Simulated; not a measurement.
# What PBE and r²SCAN cost for KCaBr3

The system is a periodic cell of composition KCaBr3. A run at the r²SCAN level (10 atoms, 6×4×4 k mesh) needed 2.4 min, on 2 threads of an Arm Neoverse N1. Every run below took under five minutes.

Cell: 10 atoms, edges of 4.267, 10.754 and 7.381 Å, angles of 90°, 106.8° and 90°, 32.43 Å³ per atom. Single points with forces and stress, computed with an electronic-structure code. Settings: no spin polarisation.

| Method | Basis | k mesh | Gap (eV) | Pressure (GPa) | Largest force (eV/Å) | Wall time | Hardware | Notes |
| --- | --- | --- | --- | --- | --- | --- | --- | --- |
| PBE | PAW, 420 eV | 4×2×4 | 4.50 | 0.7 | 0.021 | 16 s | 1 thread, Arm Neoverse V2 |  |
| PBEsol | PAW, 420 eV | 6×4×4 | 4.32 | −0.8 | 0.106 | 82 s | 2 threads, Arm Neoverse N1 | also Bader charges and fields on a grid |
| r²SCAN | PAW, 500 eV | 6×4×4 | 5.11 | −0.1 | 0.024 | 2.4 min | 2 threads, Arm Neoverse N1 | also Bader charges and fields on a grid |

No ratio to PBE is drawn for r²SCAN, since the runs differ in hardware and settings.

Starting cell: 10 atoms, space group Cmcm, edges of 4.212, 10.648 and 7.303 Å, angles of 90°, 106.8° and 90°, 31.36 Å³ per atom. Relaxation of cell and atoms, run with an electronic-structure code. Further output: fields on a grid. Settings: plane waves to 500 eV with PAW; a 6×2×4 k mesh; no spin polarisation. r²SCAN+rVV10 took 2.0 min on 4 threads of an Arm Neoverse V1. Result: relaxed volume 31.40 Å³/atom, gap 5.03 eV.

The r²SCAN run was launched with `dft run input.yaml --threads 2 --pin off --max-ram 4096MiB --backend cpu --events-out ev --progress --plain --runs-dir out`.

Times are wall-clock times, each measured once on a shared host, where other jobs can slow it. The program was a development build of December 2026, and later builds may differ in speed. Gaps are read on the k mesh, which can miss the band edges. The results hold for the settings shown, and need not be converged.
